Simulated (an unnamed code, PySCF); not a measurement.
How long does CCSD(T) take for C2H8OSi3?

C2H8OSi3 (SMILES C#C[SiH2][SiH2]O[SiH3]) has 14 atoms, and is taken here as neutral and with spin multiplicity 1. A run at the CCSD(T)/def2-SVP level (136 basis functions) needed 14 s in the unnamed code, on 4 threads of an Arm Neoverse V1.

Neighbour distances include: Si–Si 2.36 Å, Si–O 1.66 to 1.67 Å, Si–C 1.84 Å, C–C 1.22 Å. Single points, run with the unnamed code. Each one ran with 4 threads of an Arm Neoverse V1.

Method   Basis                       Energy (hartree)  Correlation energy (hartree)  Wall time  Notes
MP2      def2-TZVPP (331 functions)  −1023.08712       −0.90100                      7.5 s      18 frozen orbitals
CCSD(T)  def2-SVP (136 functions)    −1022.50297       −0.81832                      14 s       18 frozen orbitals

No ratio is drawn from the two times, since the runs differ in settings.

Another geometry was used too. Neighbour distances include: Si–Si 2.30 Å, Si–O 1.61 to 1.63 Å, Si–C 1.85 Å, C–C 1.20 Å. TDDFT calculation with polarisability, run with PySCF 2.14.0 (with in-house routines). Settings: def2-SVPD (199 functions); density fitting; PBE0 (6 singlets and 2 triplets). Result: lowest singlet excitation 5.81 eV, HOMO–LUMO gap 7.02 eV.

Another geometry was used too. Neighbour distances include: Si–Si 2.31 Å, Si–O 1.61 to 1.63 Å, Si–C 1.85 Å, C–C 1.20 Å. Single point, run with the unnamed code. Settings: def2-SVP (136 functions); no search from other starts. r²SCAN-D4 took 1.7 s on 4 threads of an Arm Neoverse V1. Result: energy −1024.15635 hartree.

The CCSD(T)/def2-SVP run was launched with:
    dft run input.yaml --threads 4 --pin off --max-ram 7830MiB --events-out events.jsonl --progress --plain --runs-dir runs

Each time is the wall time of a single run on a shared host, where other jobs can slow it. The unnamed code was a development build of December 2026, and later builds may differ in speed. Unless noted, its times include a search for a lower state from other starts. Results belong to these settings; their convergence is not shown here.
